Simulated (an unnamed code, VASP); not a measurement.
# The cost of calculations on SrGaH5

The system is a periodic cell of composition SrGaH5. A run at the r²SCAN level (28 atoms, 4×6×3 k mesh) finished in 1.8 min in the unnamed code, on 1 thread of an Intel Xeon Platinum 8259CL (Cascade Lake).

Cell: 28 atoms, space group Pnma, edges of 8.706, 4.723 and 8.868 Å, angles of 90°, 13.02 Å³ per atom. Single points with forces and stress, run with the unnamed code. Settings: no spin polarisation.

| Method | Basis | k mesh | Gap (eV) | Pressure (GPa) | Largest force (eV/Å) | Wall time | Hardware | Notes |
| --- | --- | --- | --- | --- | --- | --- | --- | --- |
| PBE | PAW, 420 eV | 2×4×2 | 3.41 | −0.1 | 0.083 | 29 s | 1 thread, Intel Xeon Platinum 8488C (Sapphire Rapids) |  |
| r²SCAN | PAW, 500 eV | 4×6×3 | 3.89 | −1.2 | 0.179 | 1.8 min | 1 thread, Intel Xeon Platinum 8259CL (Cascade Lake) | also populations and field gradients |

No ratio is drawn from the two times, since the runs differ in hardware and settings.

The cell is the same as above. Single point with forces, stress and field gradients, computed with VASP 6.6.1. Settings: plane waves to 520 eV with PAW (Ga_d, H, Sr_sv); a 4×6×3 k mesh; no spin polarisation; r²SCAN on one NVIDIA H100 GPU and 1 MPI rank on an AMD EPYC 7R13 (Zen 3). Result: gap 3.88 eV, pressure −1.1 GPa, largest force 0.157 eV/Å.

The r²SCAN (unnamed code) run was launched with `dft run input.yaml --threads 1 --pin off --max-ram 2560MiB --backend cpu --events-out ev --progress --plain --runs-dir out`.

Times are wall-clock times, each measured once on a shared host, where other jobs can slow it. The unnamed code was a development build of December 2026, and later builds may differ in speed. Gaps are read on the k mesh, which can miss the band edges. Results belong to these settings; their convergence is not shown here.
